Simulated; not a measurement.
Timings for Rb4BaSe3: PBE and r²SCAN

The system is a crystal of composition Rb4BaSe3. A run at the r²SCAN level (16 atoms, 4×4×4 k mesh) took 80 s, on 1 thread of an Intel Xeon Platinum 8488C (Sapphire Rapids).

Cell: 16 atoms, space group I4/mcm, edges of 9.481 Å, angles of 121.2°, 121.2° and 87.9°, 36.94 Å³ per atom. Single points with forces and stress, computed with an electronic-structure code. Settings: a 4×4×4 k mesh; no spin polarisation. Each run used 1 thread of an Intel Xeon Platinum 8488C (Sapphire Rapids).

Method  Basis        Gap (eV)  Pressure (GPa)  Largest force (eV/Å)  Wall time  Notes
PBE     PAW, 420 eV  1.78      0.0             0.007                 5.1 min    also bands on a path, DOS and populations
r²SCAN  PAW, 500 eV  2.32      −0.5            0.048                 80 s

No ratio is drawn from the two times, since the runs differ in settings.

The r²SCAN run was launched with:
    dft run input.yaml --threads 1 --pin off --max-ram 2560MiB --backend cpu --events-out ev --progress --plain --runs-dir out

Times are wall-clock times, each measured once on a host shared with other jobs, which makes it rough. The times of the program are those of a development build of December 2026. Gaps are read on the k mesh, which can miss the band edges. The results hold for the settings shown, and need not be converged.
